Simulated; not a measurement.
# The cost of calculations on C4H11InO

C4H11InO has 17 atoms, and is taken here as neutral and with spin multiplicity 1. A run at the CCSD(T)/def2-SVP level (151 basis functions) took 50 s, on 4 threads of an Arm Neoverse V2, building on an earlier run. Every run below took under a minute.

Neighbour distances include: In–O 2.39 Å, C–O 1.43 to 1.44 Å, C–C 1.53 to 1.55 Å, In–H 1.74 to 1.75 Å. Single points, computed with an electronic-structure code. Settings: no search from other starts. Each one ran with 4 threads of an Arm Neoverse V2.

| Method | Basis | Energy (hartree) | Correlation energy (hartree) | HOMO–LUMO gap (eV) | Dipole (D) | Wall time | Notes |
| --- | --- | --- | --- | --- | --- | --- | --- |
| PBE-D4 | def2-TZVP (271 functions) | −424.15386 | – | 5.05 | 4.08 | 4.1 s | core potential; started from an earlier run; also forces |
| B97M-V | def2-TZVP (271 functions) | −424.44096 | – | 5.50 | – | 18 s | core potential; started from an earlier run |
| r²SCAN-D4 | def2-TZVP (271 functions) | −424.38617 | – | 5.71 | – | 7.0 s | core potential; started from an earlier run |
| HF | STO-3G (63 functions) | −5912.77137 | – | 16.28 | – | 0.45 s |  |
| HSE06-D4 | def2-TZVP (271 functions) | −424.16731 | – | 6.23 | – | 5.5 s | core potential; started from an earlier run |
| PBE0-D4 | def2-TZVP (271 functions) | −424.18353 | – | 6.99 | – | 6.5 s | core potential; started from an earlier run |
| B2PLYP | def2-TZVP (271 functions) | −424.01793 | – | – | – | 11 s | 9 frozen orbitals; core potential; started from an earlier run |
| MP2 | def2-TZVP (271 functions) | −423.19413 | −1.20030 | – | – | 6.5 s | 9 frozen orbitals; core potential; started from an earlier run |
| CCSD(T) | def2-SVP (151 functions) | −422.68613 | −0.95622 | – | – | 50 s | 9 frozen orbitals; core potential; started from an earlier run |

No ratio to PBE-D4/def2-TZVP is drawn for the higher levels, since the runs differ in settings.

The CCSD(T)/def2-SVP run was launched with `dft run in.yaml --threads 4 --pin off --events-out ev --progress --plain --max-ram 4787MiB`.

Each time is the wall time of a single run on a shared host, where other jobs can slow it. The program was a development build of December 2026, and later builds may differ in speed. Results belong to these settings; their convergence is not shown here.
